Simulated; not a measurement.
# BSnNH2Br at 2 levels of theory: results, times and hardware

BSnNH2Br (SMILES [BH][NH][Sn][Br]) has 6 atoms, and is taken here as neutral and with spin multiplicity 2. A run at the r²SCAN-D4/def2-SVP level (96 basis functions) finished in 1.5 s, on 2 threads of an Intel Xeon 6975P-C (Granite Rapids). Every run below took under ten seconds.

Neighbour distances include: Sn–Br 2.54 Å, Sn–N 2.47 Å, B–N 1.28 Å, N–H 1.00 Å. Single points, run with an electronic-structure code. Settings: unrestricted. Each one ran with 2 threads of an Intel Xeon 6975P-C (Granite Rapids).
- r²SCAN-D4 (def2-SVP, 96 functions; no search from other starts; core potential): 1.5 s; energy −2868.94888 hartree
- HF (STO-3G, 57 functions): 1.2 s; energy −8587.23019 hartree

No cost ratio is given, since the runs differ in settings.

The r²SCAN-D4/def2-SVP run was launched with `dft run input.yaml --threads 2 --pin off --max-ram 4350MiB --events-out events.jsonl --progress --plain --runs-dir runs`.

Times are wall-clock times, each measured once on a host shared with other jobs, which makes it rough. The times of the program are those of a development build of December 2026. Unless noted, its times include a search for a lower state from other starts. Results belong to these settings; their convergence is not shown here.
